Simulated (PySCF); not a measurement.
# C7H5LaN2 at 2 levels of theory: results, times and hardware

C7H5LaN2 has 15 atoms, and is taken here as neutral and with spin multiplicity 1. A run at the B3LYP level (184 basis functions) finished in 13 s in PySCF, on 4 threads of an Arm Neoverse V1, building on an earlier run. Every run below took under a minute.

Neighbour distances include: La–N 2.38 Å, La–C 2.77 to 2.79 Å, C–N 1.19 Å, C–C 1.41 to 1.42 Å. Single points with forces, computed with PySCF 2.14.0. Settings: La lcecp-1-SVP with ECP46, C def2-SVP, H def2-SVP, N def2-SVP (184 functions); density fitting; started from an earlier run. Each run used 4 threads of an Arm Neoverse V1.
- BP86: 12 s; energy −410.66034 hartree, HOMO–LUMO gap 2.98 eV, dipole 4.94 D
- B3LYP: 13 s; energy −410.61695 hartree, HOMO–LUMO gap 4.41 eV, dipole 4.85 D

No cost ratio is given, because of a start from an earlier run.

The B3LYP run was launched with `OMP_NUM_THREADS=4 python run.py`.

Times are wall-clock times, each measured once on a shared host, where other jobs can slow it. The results hold for the settings shown, and need not be converged.
